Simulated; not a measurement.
# MgGa47O72 at 2 levels of theory: results, times and hardware

The system is a supercell of composition MgGa47O72 with a charge of −1 per cell. A relaxation of the atoms at the HSE06 level (120 atoms, 1×1×1 shifted k mesh) took 92 s, on one NVIDIA GB200 GPU and 8 threads of an Arm Neoverse V2.

Starting cell: 120 atoms, edges of 12.277, 9.142 and 11.621 Å, angles of 90°, 103.7° and 90°, 10.56 Å³ per atom. Relaxation of the atoms, run with an electronic-structure code. Further output: populations and analysis of states. Settings: plane waves to 420 eV with PAW; a 1×1×1 shifted k mesh; no spin polarisation; symmetry off. HSE06 took 92 s on one NVIDIA GB200 GPU and 8 threads of an Arm Neoverse V2. Result: gap 4.92 eV.

Starting cell: 120 atoms, edges of 12.277, 9.142 and 11.621 Å, angles of 90°, 103.7° and 90°, 10.56 Å³ per atom. Its atoms' positions may differ from those above. Relaxation of the atoms, run with an electronic-structure code. Further output: populations. Settings: plane waves to 420 eV with PAW; a 1×1×1 shifted k mesh; no spin polarisation; symmetry off. PBEsol took 7.4 s on one NVIDIA GB200 GPU and 8 threads of an Arm Neoverse V2. Result: gap 3.04 eV.

The HSE06 run was launched with `dft run in.yaml --threads 8 --pin off --max-ram 118750MiB --runs-dir r --events-out ev --progress --plain --backend cuda --devices 0, --max-vram 170GiB`.

Each time is the wall time of a single run on a shared host, where other jobs can slow it. Other jobs may have used the GPU too. The program was a development build of December 2026, and later builds may differ in speed. Gaps lie between the cell's highest filled and lowest empty level on the k mesh. Results belong to these settings; their convergence is not shown here.
